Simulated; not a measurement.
# What PBE and CCSD(T) cost for C2H3OSi

C2H3OSi (SMILES COC#[Si-]) has 7 atoms, and is taken here with a charge of −1 and with spin multiplicity 1. A run at the CCSD(T)/def2-TZVPPD level (213 basis functions) finished in 87 s, on 2 threads of an Arm Neoverse V1. Every run below took under five minutes.

Neighbour distances: Si–C 1.65 Å, C–O 1.34 to 1.41 Å, C–H 1.10 Å. Single points, computed with an electronic-structure code. Settings: def2-TZVPPD (213 functions). Each one ran with 2 threads of an Arm Neoverse V1.

| Method | Energy (hartree) | Correlation energy (hartree) | HOMO–LUMO gap (eV) | Wall time | Notes |
| --- | --- | --- | --- | --- | --- |
| PBE-D4 | −442.40413 | – | – | 2.8 s |  |
| r²SCAN-D4 | −442.61137 | – | – | 6.0 s |  |
| B3LYP-D4 | −442.75487 | – | – | 4.2 s |  |
| PBE0-D4 | −442.42543 | – | 3.36 | 4.2 s |  |
| ωB97M-V | −442.64394 | – | – | 12 s |  |
| CCSD(T) | −441.97866 | −0.75381 | – | 87 s | 8 frozen orbitals |

With matching settings and hardware, r²SCAN-D4 took about 2.1 times as long as PBE-D4, ωB97M-V about 4.3 times and CCSD(T) about 31 times. The highest filled level lies above zero in at least one run, where the extra charge is then held only by the finite basis.

The CCSD(T) run was launched with `dft run in.yaml --threads 2 --pin off --events-out ev --progress --plain --max-ram 4352MiB`.

Times are wall-clock times, each measured once on a shared host, where other jobs can slow it. The program was a development build of December 2026, and later builds may differ in speed. Unless noted, its times include a search for a lower state from other starts. Results belong to these settings; their convergence is not shown here.
